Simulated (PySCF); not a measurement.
# Timings for C6H11N: BHandHLYP and PBE0

C6H11N (SMILES C=CC(=C)CNC) has 18 atoms, and is taken here as neutral and with spin multiplicity 1. A TDDFT calculation at the PBE0/def2-SVPD level (228 basis functions) took 41 s in PySCF, on 1 thread of an Arm Neoverse V1. Every run below took under a minute.

Neighbour distances: C–N 1.45 to 1.46 Å, C–C 1.33 to 1.51 Å, N–H 1.02 Å, C–H 1.08 to 1.11 Å. TDDFT calculation with polarisability, computed with PySCF 2.14.0 (with in-house routines). Settings: def2-SVPD (228 functions); density fitting. PBE0 (6 singlets and 2 triplets) took 41 s on 1 thread of an Arm Neoverse V1. Result: lowest singlet excitation 4.41 eV, HOMO–LUMO gap 5.48 eV.

Neighbour distances: C–N 1.45 to 1.46 Å, C–C 1.33 to 1.51 Å, N–H 1.02 Å, C–H 1.08 to 1.11 Å. TDDFT calculation with polarisability, computed with PySCF 2.14.0 (with in-house routines). Settings: def2-SVPD (228 functions); density fitting. BHandHLYP (6 singlets and 5 triplets; Tamm–Dancoff) took 18 s on 1 thread of an AMD EPYC 9R45 (Zen 5). Result: lowest singlet excitation 5.71 eV, HOMO–LUMO gap 7.73 eV.

Times are wall-clock times, each measured once on a shared host, where other jobs can slow it. Results belong to these settings; their convergence is not shown here.
